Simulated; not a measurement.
# Timings for WH3O3F3: PBE0, CCSD(T) and more

WH3O3F3 has 10 atoms, and is taken here as neutral and with spin multiplicity 1. A run at the CCSD(T)/def2-SVP level (131 basis functions) finished in 87 s, on 2 threads of an Arm Neoverse V1. Every run below took under five minutes.

Neighbour distances: W–F 1.89 to 2.56 Å, W–O 1.68 to 1.88 Å, F–H 0.94 Å, O–H 0.96 Å. Single points, run with an electronic-structure code. Settings: core potential. Each run used 2 threads of an Arm Neoverse V1.

| Method | Basis | Energy (hartree) | Correlation energy (hartree) | HOMO–LUMO gap (eV) | Dipole (D) | Wall time | Notes |
| --- | --- | --- | --- | --- | --- | --- | --- |
| PBE0 | def2-SVPD (197 functions) | −593.43998 | – | 6.73 | 3.36 | 10 s | also forces |
| MP2 | def2-TZVPP (284 functions) | −593.50761 | −2.01303 | – | – | 12 s | 6 frozen orbitals |
| CCSD(T) | def2-SVP (131 functions) | −592.33059 | −1.54413 | – | – | 87 s | 6 frozen orbitals |

No ratio to PBE0/def2-SVPD is drawn for MP2/def2-TZVPP or CCSD(T)/def2-SVP, since the runs differ in settings.

The CCSD(T)/def2-SVP run was launched with `dft run input.yaml --threads 2 --pin off --max-ram 6090MiB --events-out events.jsonl --progress --plain --runs-dir runs`.

Each time is the wall time of a single run on a shared host, where other jobs can slow it. The program was a development build of December 2026, and later builds may differ in speed. Unless noted, its times include a search for a lower state from other starts. The results hold for the settings shown, and need not be converged.
